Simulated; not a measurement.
# How long does CCSD(T) take for AlPO2?

AlPO2 (SMILES [O]1[Al]2[O][P]12) has 4 atoms, and is taken here as neutral and with spin multiplicity 1. A run at the CCSD(T)/def2-TZVPP level (146 basis functions) needed 6.3 s, on 2 threads of an Intel Xeon 6975P-C (Granite Rapids). Every run below took under ten seconds.

Neighbour distances: Al–P 2.61 Å, P–O 1.53 Å, Al–O 2.04 Å. Single points, computed with an electronic-structure code. Each one ran with 2 threads of an Intel Xeon 6975P-C (Granite Rapids).

| Method | Basis | Energy (hartree) | Correlation energy (hartree) | HOMO–LUMO gap (eV) | Dipole (D) | Wall time | Notes |
| --- | --- | --- | --- | --- | --- | --- | --- |
| PBE0 | def2-TZVPD (166 functions) | −734.00511 | – | 3.48 | 1.35 | 2.2 s | also forces |
| CCSD(T) | def2-TZVPP (146 functions) | −733.26470 | −0.70268 | – | – | 6.3 s | 12 frozen orbitals |

No ratio is drawn from the two times, since the runs differ in settings.

Another geometry was used too. Neighbour distances: Al–P 2.55 Å, P–O 1.55 to 1.56 Å, Al–O 1.93 to 1.94 Å. Single point, run with an electronic-structure code. Settings: def2-SVP (64 functions); no search from other starts. r²SCAN-D4 took 0.58 s on 2 threads of an Intel Xeon 6975P-C (Granite Rapids). Result: energy −733.86522 hartree, HOMO–LUMO gap 1.09 eV.

The CCSD(T)/def2-TZVPP run was launched with `dft run input.yaml --threads 2 --pin off --max-ram 4350MiB --events-out events.jsonl --progress --plain --runs-dir runs`.

Each time is the wall time of a single run on a shared host, where other jobs can slow it. The times of the program are those of a development build of December 2026. Unless noted, its times include a search for a lower state from other starts. The results hold for the settings shown, and need not be converged.
